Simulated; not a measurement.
How long does CCSD(T) take for H3S2O?

H3S2O (SMILES S[OH+]S) has 6 atoms, and is taken here with a charge of +1 and with spin multiplicity 1. A run at the CCSD(T)/def2-TZVPP level (157 basis functions) needed 17 s, on 2 threads of an Arm Neoverse V2. Every run below took under a minute.

Neighbour distances: S–O 1.74 Å, S–H 1.35 Å, O–H 0.97 Å. Single points, run with an electronic-structure code. Settings: def2-TZVPP (157 functions). Each one ran with 2 threads of an Arm Neoverse V2.

Method     Energy (hartree)  Correlation energy (hartree)  HOMO–LUMO gap (eV)  Wall time  Notes
PBE-D4     −872.67246        –                             –                   1.7 s
r²SCAN-D4  −872.99012        –                             –                   2.3 s
B3LYP-D4   −873.13129        –                             –                   1.4 s
PBE0-D4    −872.72991        –                             4.68                1.4 s
ωB97M-V    −873.02097        –                             –                   4.9 s
CCSD(T)    −872.01635        −0.64806                      –                   17 s       11 frozen orbitals

On like hardware and at like settings, r²SCAN-D4 took about 1.4 times as long as PBE-D4, ωB97M-V about 2.9 times and CCSD(T) about 10 times.

The CCSD(T) run was launched with:
    dft run in.yaml --threads 2 --pin off --events-out ev --progress --plain --max-ram 4352MiB

Each time is the wall time of a single run on a shared host, where other jobs can slow it. The program was a development build of December 2026, and later builds may differ in speed. Unless noted, its times include a search for a lower state from other starts. Results belong to these settings; their convergence is not shown here.
